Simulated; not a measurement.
# How long does r²SCAN take for C5H11AlS?

C5H11AlS (SMILES C[C]1(C)CC[S][AlH]1) has 18 atoms, and is taken here as neutral and with spin multiplicity 1. A run at the r²SCAN-D4/def2-SVP level (161 basis functions) took 2.4 s, on 4 threads of an Arm Neoverse V2.

Neighbour distances include: Al–S 2.19 Å, C–S 1.86 Å, Al–C 2.03 Å, C–C 1.53 to 1.55 Å. Single points, run with an electronic-structure code. Each one ran with 4 threads of an Arm Neoverse V2.
- r²SCAN-D4 (def2-SVP, 161 functions; no search from other starts): 2.4 s; energy −837.29101 hartree
- HF (STO-3G, 54 functions): 0.22 s; energy −825.70378 hartree

No cost ratio is given, since the runs differ in settings.

The r²SCAN-D4/def2-SVP run was launched with `dft run input.yaml --threads 4 --pin off --max-ram 7830MiB --events-out events.jsonl --progress --plain --runs-dir runs`.

Each time is the wall time of a single run on a shared host, where other jobs can slow it. The program was a development build of December 2026, and later builds may differ in speed. Unless noted, its times include a search for a lower state from other starts. Results belong to these settings; their convergence is not shown here.
